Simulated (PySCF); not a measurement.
# C3H6N2O: results and run times by method

C3H6N2O (SMILES CC#N.NC=O) has 12 atoms, and is taken here as neutral and with spin multiplicity 1. An NMR calculation at the PBE0/pcSseg-1 level (132 basis functions) took 46 s in PySCF, on 1 thread of an Intel Xeon at 2.5 GHz. Every run below took under five minutes.

Neighbour distances include: C–O 1.21 Å, C–N 1.15 to 1.34 Å, C–C 1.43 Å, N–H 1.00 to 1.02 Å. No bond of normal length joins C2H3N and CH3NO, which come within 1.96 Å. NMR calculations with field gradients, run with PySCF 2.14.0 (with in-house routines). Settings: density fitting. Each one ran with 1 thread of an Intel Xeon at 2.5 GHz.
- KT3 (6-31G*, 96 functions): 84 s; mean C shielding 112.9 ppm, mean H shielding 28.39 ppm, HOMO–LUMO gap 5.71 eV
- PBE0 (pcSseg-1, 132 functions): 46 s; mean C shielding 88.4 ppm, mean H shielding 27.03 ppm, HOMO–LUMO gap 8.36 eV

No cost ratio is given, since the runs differ in settings.

Times are wall-clock times, each measured once on a host shared with other jobs, which makes it rough. The results hold for the settings shown, and need not be converged.
